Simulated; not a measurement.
# How long does CCSD(T) take for SiPH3Se?

SiPH3Se (SMILES [SiH2]1[P][SeH+]1) has 6 atoms, and is taken here with a charge of +1 and with spin multiplicity 2. A run at the CCSD(T)/def2-SVP level (83 basis functions) needed 16 s, on 1 thread of an Arm Neoverse V1. Every run below took under a minute.

Neighbour distances include: P–Se 2.41 Å, Si–Se 2.40 Å, Si–P 2.24 Å, Se–H 1.49 Å. Single points, run with an electronic-structure code. Settings: unrestricted. Hardware for each run: 1 thread of an Arm Neoverse V1.

| Method | Basis | Energy (hartree) | Correlation energy (hartree) | Wall time | Notes |
| --- | --- | --- | --- | --- | --- |
| MP2 | def2-TZVPP (174 functions) | −3031.51669 | −0.49997 | 10 s | 19 frozen orbitals |
| CCSD(T) | def2-SVP (83 functions) | −3030.96305 | −0.47068 | 16 s | 19 frozen orbitals |

No cost ratio is given, since the runs differ in settings.

The CCSD(T)/def2-SVP run was launched with `dft run input.yaml --threads 1 --pin off --max-ram 2610MiB --events-out events.jsonl --progress --plain --runs-dir runs`.

Times are wall-clock times, each measured once on a host shared with other jobs, which makes it rough. The times of the program are those of a development build of December 2026. Unless noted, its times include a search for a lower state from other starts. The results hold for the settings shown, and need not be converged.
